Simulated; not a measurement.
How long does r²SCAN take for C5H4BrFO?

C5H4BrFO (SMILES FC1(Br)C=COC=C1) has 12 atoms, and is taken here as neutral and with spin multiplicity 1. A run at the r²SCAN-D4/def2-SVP level (150 basis functions) needed 2.6 s, on 4 threads of an Arm Neoverse V1. Every run below took under ten seconds.

Neighbour distances include: C–Br 2.10 Å, C–F 1.36 Å, C–O 1.35 Å, C–C 1.33 to 1.47 Å. Single points, computed with an electronic-structure code. Each run used 4 threads of an Arm Neoverse V1.

Method     Basis                     Energy (hartree)  Wall time  Notes
r²SCAN-D4  def2-SVP (150 functions)  −2941.33753       2.6 s      no search from other starts
HF         STO-3G (57 functions)     −2905.84366       0.30 s

No cost ratio is given, since the runs differ in settings.

The r²SCAN-D4/def2-SVP run was launched with:
    dft run input.yaml --threads 4 --pin off --max-ram 7830MiB --events-out events.jsonl --progress --plain --runs-dir runs

Times are wall-clock times, each measured once on a shared host, where other jobs can slow it. The times of the program are those of a development build of December 2026. Unless noted, its times include a search for a lower state from other starts. The results hold for the settings shown, and need not be converged.
